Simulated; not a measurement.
# The cost of calculations on LuGdAg2

The system is a crystal of composition LuGdAg2. A relaxation of cell and atoms at the r²SCAN level (4 atoms, 12×12×12 k mesh) needed 8.7 min, on 1 thread of an Arm Neoverse V1. Every run below took under ten minutes.

Starting cell: 4 atoms, space group Fm-3m, edges of 5.084 Å, angles of 60°, 23.24 Å³ per atom. Relaxations of cell and atoms, computed with an electronic-structure code. Further output: populations. Settings: a 12×12×12 k mesh; spin-polarised.

| Method | Basis | Relaxed volume (Å³/atom) | Gap (eV) | Net moment (μB) | Wall time | Hardware |
| --- | --- | --- | --- | --- | --- | --- |
| PBE | PAW, 420 eV | 23.91 | none | 7.07 | 4.2 min | 1 thread, Arm Neoverse V2 |
| r²SCAN | PAW, 500 eV | 23.30 | none | 7.25 | 8.7 min | 1 thread, Arm Neoverse V1 |

No ratio is drawn from the two times, since the runs differ in hardware and settings.

The r²SCAN run was launched with `dft run input.yaml --threads 1 --pin off --max-ram 2560MiB --backend cpu --events-out ev --progress --plain --runs-dir out`.

Times are wall-clock times, each measured once on a host shared with other jobs, which makes it rough. The times of the program are those of a development build of December 2026. With spin, its times can include a search for a lower state. Some runs may not have reached the lowest state. The results hold for the settings shown, and need not be converged.
